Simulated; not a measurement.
# Timings for VCu31I32: PBEsol and HSE06

The system is a supercell of composition VCu31I32 with a charge of +2 per cell. A run at the HSE06 level (64 atoms, 1×1×1 shifted k mesh) needed 1.8 min, on one NVIDIA GB200 GPU and 8 threads of an Arm Neoverse V2.

Cell: 64 atoms, edges of 11.882 Å, angles of 90°, 26.21 Å³ per atom. Single point with forces, populations and analysis of states, run with an electronic-structure code. Settings: plane waves to 420 eV with PAW; a 1×1×1 shifted k mesh; no spin polarisation; symmetry off. HSE06 took 1.8 min on one NVIDIA GB200 GPU and 8 threads of an Arm Neoverse V2. Result: gap 0.92 eV, largest force 0.157 eV/Å.

Starting cell: 64 atoms, edges of 11.882 Å, angles of 90°, 26.21 Å³ per atom. Its atoms' positions may differ from those above. Relaxation of the atoms, computed with an electronic-structure code. Further output: populations. Settings: plane waves to 420 eV with PAW; a 1×1×1 shifted k mesh; no spin polarisation; symmetry off. PBEsol took 6.1 s on one NVIDIA GB200 GPU and 8 threads of an Arm Neoverse V2. Result: no gap.

The HSE06 run was launched with `dft run in.yaml --threads 8 --pin off --max-ram 118750MiB --runs-dir r --events-out ev --progress --plain --backend cuda --devices 0, --max-vram 170GiB`.

Each time is the wall time of a single run on a host shared with other jobs, which makes it rough. Other jobs may have used the GPU too. The times of the program are those of a development build of December 2026. Gaps lie between the cell's highest filled and lowest empty level on the k mesh. The 1×1×1 mesh is coarse, and a denser one would cost more. Results belong to these settings; their convergence is not shown here.
